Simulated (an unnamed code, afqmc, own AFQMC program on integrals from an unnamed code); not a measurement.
# Timings for CHO: PBE and more

CHO has 3 atoms, and is taken here with a charge of +1 and with spin multiplicity 3, which need not be its ground state.

Neighbour distances: C–O 1.26 Å, O–H 0.98 Å. Single points, run with the unnamed code. Settings: unrestricted.

| Method | Basis | Energy (hartree) | Correlation energy (hartree) | Wall time | Hardware | Notes |
| --- | --- | --- | --- | --- | --- | --- |
| PBE | cc-pVDZ (33 functions) | −113.22345 | – | 0.82 s | 1 thread, AMD EPYC 7R13 (Zen 3) |  |
| B97M-V | cc-pVDZ (33 functions) | −113.32340 | – | 2.5 s | 1 thread, AMD EPYC 7R13 (Zen 3) |  |
| r²SCAN | cc-pVDZ (33 functions) | −113.29751 | – | 1.8 s | 1 thread, AMD EPYC 7R13 (Zen 3) |  |
| HF | cc-pVDZ (33 functions) | −112.80995 | – | 0.28 s | 1 thread, AMD EPYC 7R13 (Zen 3) |  |
| B3LYP | cc-pVDZ (33 functions) | −113.34494 | – | 0.49 s | 1 thread, AMD EPYC 7R13 (Zen 3) |  |
| PBE0 | cc-pVDZ (33 functions) | −113.22363 | – | 0.43 s | 1 thread, AMD EPYC 7R13 (Zen 3) |  |
| ωB97M-V | cc-pVDZ (33 functions) | −113.30850 | – | 1.4 s | 1 thread, AMD EPYC 7R13 (Zen 3) |  |
| B2PLYP | cc-pVDZ (33 functions) | −113.25010 | – | 0.80 s | 1 thread, AMD EPYC 7R13 (Zen 3) | 2 frozen orbitals |
| RPA@PBE | cc-pVDZ (33 functions) | −113.19286 | −0.40571 | 0.94 s | 1 thread, AMD EPYC 7R13 (Zen 3) | 2 frozen orbitals |
| CCSD(T) | cc-pVDZ (33 functions) | −113.07867 | −0.26872 | 1.7 s | 1 thread, AMD EPYC 7R13 (Zen 3) | 2 frozen orbitals |
| CCSD(T) | def2-QZVPP (144 functions) | −113.20472 | −0.35198 | 9.0 s | 1 × NVIDIA H100 + 1 thread, AMD EPYC 7R13 (Zen 3) | 2 frozen orbitals |
| CCSDT(Q) | cc-pVDZ (33 functions) | −113.08076 | −0.27080 | 12 s | 1 thread, AMD EPYC 7R13 (Zen 3) | 2 frozen orbitals |
| CCSDTQ | cc-pVDZ (33 functions) | −113.08053 | −0.27057 | 47 s | 1 × NVIDIA H100 + 2 threads, AMD EPYC 7R13 (Zen 3) | 2 frozen orbitals |

No ratio to PBE/cc-pVDZ is drawn for the higher levels, because of different hardware or settings or searches for a lower state. CCSDTQ/cc-pVDZ lies 1.86 millihartree below CCSD(T)/cc-pVDZ.

The geometry is the same as above. Single point, run with afqmc (an in-house AFQMC program). Settings: cc-pVQZ (140 functions); unrestricted; 10 correlated electrons; integrals made beforehand. AFQMC/CISD (phaseless, with the CISD trial state; statistical error 0.25 millihartree) result: energy −113.20501 hartree.

The AFQMC/CISD/cc-pVQZ run was launched with `afqmc ham --method phaseless --trial cisd --walkers 200 --populations 10 --least-time 60 --time-step 0.005 --steps-per-block 50 --equilibration-blocks 28 --max-blocks 4000 --target-error 0.00019 --factor-cut 1e-05 --start spin_pure --seed 375 --release-times 0.24,0.51,0.99,1.62,2.4 --release-step 0.03 --release-every 3 --taylor-order 6`.

Each time is the wall time of a single run on a shared host, where other jobs can slow it. Other jobs may have used the GPU too. The times of the unnamed code are those of a development build of December 2026. Unless noted, its times include a search for a lower state from other starts. The results hold for the settings shown, and need not be converged.
